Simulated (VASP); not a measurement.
What PBE and r²SCAN cost for KSbO3

The system is a crystal of composition KSbO3. A run at the r²SCAN level (20 atoms, 4×4×4 k mesh) finished in 33 min in VASP, with 1 MPI rank on an AMD EPYC 7R13 (Zen 3).

Cell: 20 atoms, space group Fd-3m, edges of 7.516 Å, angles of 60°, 15.01 Å³ per atom. Single points with forces, stress and field gradients, computed with VASP 6.6.1. Settings: plane waves to 520 eV with PAW (K_sv, O, Sb); a 4×4×4 k mesh; no spin polarisation. Each run used 1 MPI rank on an AMD EPYC 7R13 (Zen 3).

Method  Gap (eV)  Pressure (GPa)  Largest force (eV/Å)  Wall time
PBE     1.13      0.1             0.013                 16 min
r²SCAN  1.65      −5.3            0.347                 33 min

No ratio is drawn from the two times, since the runs differ in settings. The gap is 0.52 eV wider with r²SCAN than with PBE. The time of r²SCAN includes a first step with PBE, which took 5.5 min.

Each step of the r²SCAN run was launched with:
    mpirun -np 1 vasp_std > vasp.out

Each time is the wall time of a single run on a shared host, where other jobs can slow it. Gaps are read on the k mesh, which can miss the band edges. The results hold for the settings shown, and need not be converged.
